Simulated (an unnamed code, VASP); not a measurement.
Zn8Ge8AsP15: PBEsol and HSE06

The system is a periodic cell of composition Zn8Ge8AsP15. A run at the HSE06 level (64 atoms, 1×1×1 k mesh) finished in 21 s in the unnamed code, on one NVIDIA GB200 GPU and 8 threads of an Arm Neoverse V2.

Cell: 64 atoms, space group P1, edges of 10.879, 10.876 and 10.737 Å, angles of 90°, 19.85 Å³ per atom. Single point with forces, populations and analysis of states, run with the unnamed code. Settings: plane waves to 420 eV with PAW; a 1×1×1 k mesh; no spin polarisation. HSE06 took 21 s on one NVIDIA GB200 GPU and 8 threads of an Arm Neoverse V2. Result: gap 1.92 eV, largest force 0.553 eV/Å.

The forces show that the atoms are well away from equilibrium.

The cell is the same as above. Single point with forces and stress, computed with VASP 6.6.1. Settings: plane waves to 550 eV with PAW (As, Ge_d, P, Zn); a 1×1×1 shifted k mesh; no spin polarisation; symmetry off; PBEsol with 1 MPI rank on an Intel Xeon (Emerald Rapids). Result: gap 1.51 eV, pressure 0.1 GPa, largest force 0.033 eV/Å.

The HSE06 run was launched with:
    dft run in.yaml --threads 8 --pin off --max-ram 118750MiB --runs-dir r --events-out ev --progress --plain --backend cuda --devices 0, --max-vram 170GiB

Times are wall-clock times, each measured once on a shared host, where other jobs can slow it. Other jobs may have used the GPU too. The times of the unnamed code are those of a development build of December 2026. Gaps are read on the k mesh, which can miss the band edges. Results belong to these settings; their convergence is not shown here.
